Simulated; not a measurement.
# The cost of calculations on C2H7CuOS

C2H7CuOS has 12 atoms, and is taken here as neutral and with spin multiplicity 3, which need not be its ground state. A run at the r²SCAN-D4/def2-SVP level (126 basis functions) finished in 5.1 s, on 2 threads of an Arm Neoverse V2. Every run below took under a minute.

Neighbour distances include: Cu–O 1.77 Å, Cu–C 1.92 Å, C–S 1.72 to 1.83 Å, O–H 0.96 Å. No bond of normal length joins C2H5CuOS, H and H, which come within 0.78 Å. Single points, run with an electronic-structure code. Settings: unrestricted. Hardware for each run: 2 threads of an Arm Neoverse V2.
- r²SCAN-D4 (def2-SVP, 126 functions; no search from other starts): 5.1 s; energy −2193.64226 hartree
- HF (STO-3G, 49 functions): 11 s; energy −2166.29507 hartree

No ratio is drawn from the two times, since the runs differ in settings. ⟨S²⟩ of the unrestricted determinant reaches 2.77, against 2.00 for a pure spin state.

The r²SCAN-D4/def2-SVP run was launched with `dft run input.yaml --threads 2 --pin off --max-ram 6090MiB --events-out events.jsonl --progress --plain --runs-dir runs`.

Times are wall-clock times, each measured once on a host shared with other jobs, which makes it rough. The program was a development build of December 2026, and later builds may differ in speed. Unless noted, its times include a search for a lower state from other starts. Results belong to these settings; their convergence is not shown here.
